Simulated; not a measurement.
AlCl at 12 levels of theory: results, times and hardware

AlCl has 2 atoms, and is taken here as neutral and with spin multiplicity 5, which need not be its ground state. A run at the CCSDT(Q)/aug-cc-pVDZ level (54 basis functions) took 28 s, on 1 thread of an Arm Neoverse V2. Every run below took under a minute.

Neighbour distances: Al–Cl 2.22 Å. Single points, run with an electronic-structure code. Settings: unrestricted.

Method    Basis                        Energy (hartree)  Correlation energy (hartree)  Wall time  Hardware                                            Notes
BLYP      aug-cc-pVDZ (54 functions)   −702.36646        –                             3.1 s      1 thread, Arm Neoverse V2
PBE       aug-cc-pVDZ (54 functions)   −702.05014        –                             1.5 s      1 thread, Arm Neoverse V2
r²SCAN    aug-cc-pVDZ (54 functions)   −702.32609        –                             3.8 s      1 thread, Arm Neoverse V2
HF        aug-cc-pVDZ (54 functions)   −701.24075        –                             0.63 s     1 thread, Arm Neoverse V2
B3LYP     aug-cc-pVDZ (54 functions)   −702.40351        –                             1.7 s      1 thread, Arm Neoverse V2
PBE0      aug-cc-pVDZ (54 functions)   −702.11633        –                             1.5 s      1 thread, Arm Neoverse V2
ωB97M-V   aug-cc-pVDZ (54 functions)   −702.32290        –                             6.5 s      1 thread, Arm Neoverse V2
B2PLYP    aug-cc-pVDZ (54 functions)   −702.11288        –                             2.3 s      1 thread, Arm Neoverse V2                           10 frozen orbitals
MP2       cc-pVDZ (36 functions)       −701.36472        −0.12786                      0.39 s     1 thread, Arm Neoverse V2                           10 frozen orbitals; no search from other starts
RPA@PBE   aug-cc-pVDZ (54 functions)   −701.50049        −0.27466                      2.6 s      1 thread, Arm Neoverse V2                           10 frozen orbitals
CCSD(T)   aug-cc-pVDZ (54 functions)   −701.40358        −0.16283                      3.8 s      1 thread, Arm Neoverse V2                           10 frozen orbitals
CCSD(T)   aug-cc-pVTZ (100 functions)  −701.48404        −0.21936                      16 s       1 × NVIDIA H100 + 2 threads, AMD EPYC 7R13 (Zen 3)  10 frozen orbitals; also forces
CCSDT(Q)  aug-cc-pVDZ (54 functions)   −701.40444        −0.16369                      28 s       1 thread, Arm Neoverse V2                           10 frozen orbitals

No ratio to PBE/aug-cc-pVDZ is drawn for the higher levels, because of different hardware or settings or searches for a lower state. CCSDT(Q)/aug-cc-pVDZ lies 0.86 millihartree below CCSD(T)/aug-cc-pVDZ.

The CCSDT(Q)/aug-cc-pVDZ run was launched with:
    dft run in.yaml --threads 1 --pin off --events-out ev --progress --plain --max-ram 2393MiB

Times are wall-clock times, each measured once on a host shared with other jobs, which makes it rough. Other jobs may have used the GPU too. The program was a development build of December 2026, and later builds may differ in speed. Unless noted, its times include a search for a lower state from other starts. Results belong to these settings; their convergence is not shown here.
